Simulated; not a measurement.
# Timings for Zr2F8: PBE, PBE0 and more

Zr2F8 has 10 atoms, and is taken here with a charge of −1 and with spin multiplicity 2. A run at the PBE0-D4/def2-SVP level (174 basis functions) needed 56 s, on 4 threads of an Intel Xeon Platinum 8581C (Emerald Rapids). Every run below took under a minute.

Neighbour distances: Zr–Zr 3.56 Å, Zr–F 1.90 to 2.15 Å. Single points, computed with an electronic-structure code. Settings: def2-SVP (174 functions); unrestricted; no search from other starts; core potential. Each run used 4 threads of an Intel Xeon Platinum 8581C (Emerald Rapids).
- PBE-D4 (started from an earlier run): 13 s; energy −892.25981 hartree
- LC-ωPBE (started from an earlier run): 25 s; energy −892.55250 hartree
- PBE0-D4: 56 s; energy −892.17765 hartree

No ratio to PBE-D4 is drawn for LC-ωPBE or PBE0-D4, because of different settings or a start from an earlier run. The highest filled level lies above zero in at least one run, where the extra charge is then held only by the finite basis.

The PBE0-D4 run was launched with `dft run in.yaml --threads 4 --pin off --events-out ev --progress --plain --max-ram 4787MiB`.

Each time is the wall time of a single run on a host shared with other jobs, which makes it rough. The times of the program are those of a development build of December 2026. The results hold for the settings shown, and need not be converged.
